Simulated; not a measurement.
Si47OCl8 at 2 levels of theory: results, times and hardware

The system is a slab of composition Si47OCl8. A run at the HSE06 level (56 atoms, 2×2×1 k mesh) needed 65 s, on one NVIDIA H100 GPU and 4 threads of an AMD EPYC 7R13 (Zen 3). Every run below took under five minutes.

Cell: 56 atoms, edges of 7.683, 7.683 and 30.440 Å, angles of 90°. Single point with forces, populations and analysis of states, computed with an electronic-structure code. Settings: plane waves to 420 eV with PAW; a 2×2×1 k mesh; no spin polarisation. HSE06 took 65 s on one NVIDIA H100 GPU and 4 threads of an AMD EPYC 7R13 (Zen 3). Result: gap 1.44 eV, largest force 0.284 eV/Å.

Starting cell: 56 atoms, edges of 7.683, 7.683 and 30.440 Å, angles of 90°. Its atoms' positions may differ from those above. Relaxation of the atoms, run with an electronic-structure code. Further output: populations and fields on a grid. Settings: plane waves to 420 eV with PAW; a 3×3×1 k mesh; no spin polarisation. PBEsol took 50 s on one NVIDIA H100 GPU and 4 threads of an AMD EPYC 7R13 (Zen 3). Result: gap 0.72 eV.

The HSE06 run was launched with:
    dft run in.yaml --threads 4 --pin off --max-ram 42750MiB --runs-dir r --events-out ev --progress --plain --backend cuda --devices 0, --max-vram 37GiB

Times are wall-clock times, each measured once on a shared host, where other jobs can slow it. Other jobs may have used the GPU too. The program was a development build of December 2026, and later builds may differ in speed. Gaps lie between the cell's highest filled and lowest empty level on the k mesh. Results belong to these settings; their convergence is not shown here.
